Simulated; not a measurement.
Timings for AlSiH3: PBE, CCSDT(Q) and more

AlSiH3 has 5 atoms, and is taken here with a charge of +1 and with spin multiplicity 4, which need not be its ground state. A run at the CCSDT(Q)/cc-pVTZ level (110 basis functions) took 23 s, on one NVIDIA H100 GPU and 2 threads of an AMD EPYC 7R13 (Zen 3). Every run below took under five minutes.

Neighbour distances: Al–Si 2.39 Å, Si–H 1.50 Å, Al–H 1.58 to 1.59 Å. Single points, computed with an electronic-structure code.

Method    Basis                    Energy (hartree)  Correlation energy (hartree)  Wall time  Hardware                                            Notes
LDA       cc-pVTZ (110 functions)  −531.01359        –                             10 s       1 × NVIDIA H100 + 2 threads, AMD EPYC 7R13 (Zen 3)  unrestricted
PBE       cc-pVTZ (110 functions)  −532.97699        –                             1.9 s      1 × NVIDIA H100 + 2 threads, AMD EPYC 7R13 (Zen 3)  unrestricted
r²SCAN    cc-pVTZ (110 functions)  −533.21491        –                             3.6 s      1 × NVIDIA H100 + 2 threads, AMD EPYC 7R13 (Zen 3)  unrestricted
HF        cc-pVTZ (110 functions)  −532.19408        –                             3.2 s      1 thread, AMD EPYC 7R13 (Zen 3)                     unrestricted
B3LYP     cc-pVTZ (110 functions)  −533.30734        –                             4.8 s      1 × NVIDIA H100 + 2 threads, AMD EPYC 7R13 (Zen 3)  unrestricted
PBE0      cc-pVTZ (110 functions)  −533.02597        –                             4.1 s      1 × NVIDIA H100 + 2 threads, AMD EPYC 7R13 (Zen 3)  unrestricted
ωB97M-V   cc-pVTZ (110 functions)  −533.20462        –                             12 s       1 × NVIDIA H100 + 2 threads, AMD EPYC 7R13 (Zen 3)  unrestricted
B2PLYP    cc-pVTZ (110 functions)  −533.01782        –                             9.0 s      1 × NVIDIA H100 + 2 threads, AMD EPYC 7R13 (Zen 3)  10 frozen orbitals; unrestricted
MP2       STO-3G (21 functions)    −526.04941        −0.04844                      0.42 s     1 thread, Arm Neoverse N1                           10 frozen orbitals; restricted open-shell; also forces
CCSD(T)   cc-pVTZ (110 functions)  −532.37190        −0.17781                      5.5 s      1 × NVIDIA H100 + 2 threads, AMD EPYC 7R13 (Zen 3)  10 frozen orbitals; unrestricted
CCSDT     def2-SVP (51 functions)  −532.14914        −0.15315                      89 s       1 thread, Arm Neoverse N1                           10 frozen orbitals; unrestricted
CCSDT(Q)  cc-pVTZ (110 functions)  −532.37392        −0.17983                      23 s       1 × NVIDIA H100 + 2 threads, AMD EPYC 7R13 (Zen 3)  10 frozen orbitals; unrestricted

No ratio to PBE/cc-pVTZ is drawn for the higher levels, because of different hardware or settings or searches for a lower state. CCSDT(Q)/cc-pVTZ lies 2.02 millihartree below CCSD(T)/cc-pVTZ.

The CCSDT(Q)/cc-pVTZ run was launched with:
    dft run in.yaml --threads 2 --pin off --events-out ev --progress --plain --max-ram 16896MiB --backend cuda --devices 0, --max-vram 18GiB

Times are wall-clock times, each measured once on a shared host, where other jobs can slow it. Other jobs may have used the GPU too. The times of the program are those of a development build of December 2026. Unless noted, its times include a search for a lower state from other starts. Results belong to these settings; their convergence is not shown here.
